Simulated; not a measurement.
# BN at 2 levels of theory: results, times and hardware

The system is a crystal of composition BN. A relaxation of cell and atoms at the r²SCAN level (2 atoms, 12×12×12 k mesh) needed 2.7 min, on 1 thread of an Arm Neoverse V2. Every run below took under five minutes.

Starting cell: 2 atoms, space group R-3m, edges of 3.995 Å, angles of 34.3°, 9.04 Å³ per atom. Relaxations of cell and atoms, run with an electronic-structure code. Settings: a 12×12×12 k mesh; no spin polarisation.
- PBE (plane waves to 420 eV with PAW): 95 s on 1 thread of an Arm Neoverse V1; relaxed volume 10.48 Å³/atom, no gap
- r²SCAN (plane waves to 500 eV with PAW): 2.7 min on 1 thread of an Arm Neoverse V2; relaxed volume 9.44 Å³/atom, no gap

No cost ratio is given, since the runs differ in hardware and settings.

The r²SCAN run was launched with `dft run input.yaml --threads 1 --pin off --max-ram 3072MiB --backend cpu --events-out ev --progress --plain --runs-dir out`.

Times are wall-clock times, each measured once on a shared host, where other jobs can slow it. The program was a development build of December 2026, and later builds may differ in speed. The results hold for the settings shown, and need not be converged.
